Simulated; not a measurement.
# Timings for GeSiNH6Cl: HF and r²SCAN

GeSiNH6Cl has 10 atoms, and is taken here as neutral and with spin multiplicity 1. A run at the r²SCAN-D4/def2-SVP level (112 basis functions) needed 1.0 s, on 2 threads of an Intel Xeon 6975P-C (Granite Rapids). Every run below took under ten seconds.

Neighbour distances include: Ge–Cl 2.22 Å, Ge–Si 2.45 Å, Ge–N 2.37 Å, Si–H 1.47 to 1.48 Å. Single points, computed with an electronic-structure code. Hardware for each run: 2 threads of an Intel Xeon 6975P-C (Granite Rapids).
- r²SCAN-D4 (def2-SVP, 112 functions; no search from other starts): 1.0 s; energy −2884.46981 hartree, HOMO–LUMO gap 3.42 eV
- HF (STO-3G, 47 functions): 0.18 s; energy −2849.20542 hartree

No ratio is drawn from the two times, since the runs differ in settings.

The r²SCAN-D4/def2-SVP run was launched with `dft run input.yaml --threads 2 --pin off --max-ram 4350MiB --events-out events.jsonl --progress --plain --runs-dir runs`.

Times are wall-clock times, each measured once on a host shared with other jobs, which makes it rough. The times of the program are those of a development build of December 2026. Unless noted, its times include a search for a lower state from other starts. Results belong to these settings; their convergence is not shown here.
